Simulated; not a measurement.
# How long does CCSD(T) take for CH9NSi2?

CH9NSi2 has 13 atoms, and is taken here as neutral and with spin multiplicity 1. A run at the CCSD(T)/def2-TZVPP level (272 basis functions) took 2.4 min, on 4 threads of an Arm Neoverse V2.

Neighbour distances include: Si–Si 2.33 Å, Si–N 2.12 Å, Si–C 1.72 Å, Si–H 1.49 to 1.50 Å. The geometry need not be a minimum. Single points, run with an electronic-structure code. Each one ran with 4 threads of an Arm Neoverse V2.

| Method | Basis | Energy (hartree) | Correlation energy (hartree) | HOMO–LUMO gap (eV) | Wall time | Notes |
| --- | --- | --- | --- | --- | --- | --- |
| LDA | def2-TZVPP (272 functions) | −674.06247 | – | – | 1.4 s |  |
| PBE-D4 | def2-TZVPP (272 functions) | −676.84142 | – | – | 2.2 s |  |
| B97M-V | def2-TZVPP (272 functions) | −677.11066 | – | – | 9.5 s |  |
| r²SCAN-D4 | def2-TZVPP (272 functions) | −677.15477 | – | – | 4.4 s |  |
| HF | STO-3G (37 functions) | −667.45861 | – | – | 0.15 s |  |
| B3LYP-D4 | def2-TZVPP (272 functions) | −677.33350 | – | – | 2.9 s |  |
| PBE0-D4 | def2-TZVPP (272 functions) | −676.90982 | – | 4.61 | 3.4 s |  |
| ωB97M-V | def2-TZVPP (272 functions) | −677.15619 | – | – | 9.0 s |  |
| B2PLYP | def2-TZVPP (272 functions) | −676.93194 | – | – | 6.5 s | 12 frozen orbitals |
| MP2 | def2-QZVPP (524 functions) | −676.15229 | −0.70794 | – | 24 s | 12 frozen orbitals |
| RPA@PBE | def2-TZVPP (272 functions) | −676.54550 | −1.18010 | – | 6.5 s | 12 frozen orbitals |
| CCSD(T) | def2-TZVPP (272 functions) | −676.17049 | −0.74912 | – | 2.4 min | 12 frozen orbitals |

At the same numerical settings on the same kind of machine, B2PLYP/def2-TZVPP took about 2.9 times as long as PBE-D4/def2-TZVPP, RPA@PBE/def2-TZVPP about 2.9 times and CCSD(T)/def2-TZVPP about 63 times. No ratio to PBE-D4/def2-TZVPP is drawn for MP2/def2-QZVPP, since the runs differ in settings.

The CCSD(T)/def2-TZVPP run was launched with `dft run in.yaml --threads 4 --pin off --events-out ev --progress --plain --max-ram 9574MiB`.

Times are wall-clock times, each measured once on a shared host, where other jobs can slow it. The program was a development build of December 2026, and later builds may differ in speed. Unless noted, its times include a search for a lower state from other starts. The results hold for the settings shown, and need not be converged.
